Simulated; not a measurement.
How long does r²SCAN take for Co2H?

The system is a crystal of composition Co2H. A relaxation of cell and atoms at the r²SCAN level (3 atoms, 18×18×10 k mesh) needed 5.8 min, on 1 thread of an Arm Neoverse V1. Every run below took under ten minutes.

Starting cell: 3 atoms, space group P-3m1, edges of 2.539, 2.539 and 4.228 Å, angles of 90°, 90° and 120°, 7.87 Å³ per atom. Relaxation of cell and atoms, computed with an electronic-structure code. Further output: populations and fields on a grid. Settings: plane waves to 500 eV with PAW; an 18×18×10 k mesh; spin-polarised. r²SCAN took 5.8 min on 1 thread of an Arm Neoverse V1. Result: relaxed volume 7.74 Å³/atom, no gap, net moment 3.37 μB.

Starting cell: 3 atoms, space group P-3m1, edges of 2.535, 2.535 and 4.201 Å, angles of 90°, 90° and 120°, 7.79 Å³ per atom. Relaxation of cell and atoms, computed with an electronic-structure code. Further output: populations. Settings: plane waves to 420 eV with PAW; an 18×18×10 k mesh; spin-polarised. PBEsol took 2.6 min on 1 thread of an Arm Neoverse V2. Result: relaxed volume 7.52 Å³/atom, no gap, net moment 2.83 μB.

The r²SCAN run was launched with:
    dft run input.yaml --threads 1 --pin off --max-ram 2560MiB --backend cpu --events-out ev --progress --plain --runs-dir out

Times are wall-clock times, each measured once on a host shared with other jobs, which makes it rough. The times of the program are those of a development build of December 2026. With spin, its times can include a search for a lower state. Some runs may not have reached the lowest state. The results hold for the settings shown, and need not be converged.
